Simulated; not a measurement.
# Timings for C4H7FSSi: MP2 and CCSD(T)

C4H7FSSi has 14 atoms, and is taken here as neutral and with spin multiplicity 1. A run at the CCSD(T)/def2-SVP level (141 basis functions) needed 27 s, on 4 threads of an Arm Neoverse V1.

Neighbour distances include: Si–F 1.63 Å, C–S 1.74 to 1.80 Å, Si–C 1.83 to 2.27 Å, C–C 1.36 to 1.52 Å. Single points, run with an electronic-structure code. Each run used 4 threads of an Arm Neoverse V1.
- MP2 (def2-TZVPP, 337 functions; 15 frozen orbitals): 10 s; energy −942.81464 hartree, correlation energy −1.20120 hartree
- CCSD(T) (def2-SVP, 141 functions; 15 frozen orbitals): 27 s; energy −942.10882 hartree, correlation energy −1.04565 hartree

No ratio is drawn from the two times, since the runs differ in settings.

The CCSD(T)/def2-SVP run was launched with `dft run input.yaml --threads 4 --pin off --max-ram 7830MiB --events-out events.jsonl --progress --plain --runs-dir runs`.

Each time is the wall time of a single run on a host shared with other jobs, which makes it rough. The times of the program are those of a development build of December 2026. Unless noted, its times include a search for a lower state from other starts. Results belong to these settings; their convergence is not shown here.
